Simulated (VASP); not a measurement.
# What PBE and r²SCAN cost for NdH2

The system is a periodic cell of composition NdH2. A run at the r²SCAN+U level (3 atoms, 3×3×3 k mesh) finished in 5.7 min in VASP, with 1 MPI rank on an Intel Xeon.

Cell: 3 atoms, edges of 3.859, 3.788 and 3.975 Å, angles of 59.3°, 58.3° and 59.9°, 13.43 Å³ per atom. Single points with forces, stress and populations, run with VASP 6.6.1. Settings: a 3×3×3 k mesh; spin-polarised. Each one ran with 1 MPI rank on an Intel Xeon.

| Method | Basis | Gap (eV) | Pressure (GPa) | Largest force (eV/Å) | Net moment (μB) | Wall time | Notes |
| --- | --- | --- | --- | --- | --- | --- | --- |
| PBE+U | PAW (H, Nd), 600 eV | none | 8.9 | 0.352 | 4.00 | 5.4 min | U = 6 eV on Nd |
| r²SCAN+U | PAW (H, Nd), 800 eV | none | 2.1 | 0.350 | 3.33 | 5.7 min | U = 6 eV on Nd; also fields on a grid |

No cost ratio is given, since the runs differ in settings. The time of r²SCAN+U includes a first step with PBE, which took 3.0 min.

Each step of the r²SCAN+U run was launched with `mpirun -np 1 vasp_std > vasp.out`.

Each time is the wall time of a single run on a shared host, where other jobs can slow it. The 3×3×3 mesh is coarse, and a denser one would cost more. Some runs may not have reached the lowest state. The results hold for the settings shown, and need not be converged.
